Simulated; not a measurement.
# HfH3O2Cl2F at 2 levels of theory: results, times and hardware

HfH3O2Cl2F has 9 atoms, and is taken here as neutral and with spin multiplicity 1. A geometry optimisation at the B3LYP-D4/def2-SVP level (125 basis functions) needed 72 s, on 4 threads of an Intel Xeon Platinum 8259CL (Cascade Lake). Every run below took under five minutes.

Neighbour distances at the start: Hf–Cl 2.36 to 2.49 Å, Hf–F 1.91 Å, Hf–O 1.89 Å, O–H 0.96 to 0.99 Å. No bond of normal length joins HfHOCl2F and H2O, which come within 2.57 Å. Geometry optimisation, run with an electronic-structure code. Settings: def2-SVP (125 functions); core potential. B3LYP-D4 took 72 s on 4 threads of an Intel Xeon Platinum 8259CL (Cascade Lake). Result: energy −1220.43509 hartree, dipole 2.69 D.

Neighbour distances at the start: Hf–Cl 2.38 Å, Hf–F 1.96 Å, Hf–O 1.91 Å, O–H 0.97 to 0.99 Å. No bond of normal length joins HfHOCl2F and H2O, which come within 2.12 Å. Geometry optimisation, run with an electronic-structure code. Settings: def2-SVP (125 functions); core potential. BLYP-D4 took 27 s on 4 threads of an Arm Neoverse V1. Result: energy −1220.32638 hartree, dipole 2.61 D.

The B3LYP-D4 run was launched with `dft run input.yaml --threads 4 --pin off --max-ram 5120MiB --backend cpu --events-out ev --progress --plain --runs-dir out`.

Times are wall-clock times, each measured once on a host shared with other jobs, which makes it rough. The program was a development build of December 2026, and later builds may differ in speed. Unless noted, its times include a search for a lower state from other starts. Results belong to these settings; their convergence is not shown here.
